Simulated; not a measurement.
How long does CCSD(T) take for Si2H4ClF?

Si2H4ClF has 8 atoms, and is taken here with a charge of +1 and with spin multiplicity 2. A run at the CCSD(T)/def2-SVP level (88 basis functions) needed 20 s, on 1 thread of an Arm Neoverse V2. Every run below took under a minute.

Neighbour distances: Si–Cl 2.00 Å, Si–Si 2.61 Å, Si–F 1.59 Å, Si–H 1.48 Å. Single points, computed with an electronic-structure code. Settings: def2-SVP (88 functions); unrestricted. Hardware for each run: 1 thread of an Arm Neoverse V2.

Method   Energy (hartree)  Correlation energy (hartree)  Wall time  Notes
PBE      −1140.17619       –                             3.9 s
r²SCAN   −1140.64116       –                             9.6 s
HF       −1138.48649       –                             1.5 s
B3LYP    −1140.81754       –                             5.1 s
ωB97M-V  −1140.65915       –                             25 s
MP2      −1138.98416       −0.49768                      1.7 s      16 frozen orbitals
CCSD(T)  −1139.04406       −0.55757                      20 s       16 frozen orbitals

No ratio to PBE is drawn for the higher levels, because of different settings or searches for a lower state. MP2 gives 89 % of the correlation energy of CCSD(T).

The CCSD(T) run was launched with:
    dft run input.yaml --threads 1 --pin off --max-ram 3480MiB --events-out events.jsonl --progress --plain --runs-dir runs

Times are wall-clock times, each measured once on a shared host, where other jobs can slow it. The program was a development build of December 2026, and later builds may differ in speed. Unless noted, its times include a search for a lower state from other starts. The results hold for the settings shown, and need not be converged.
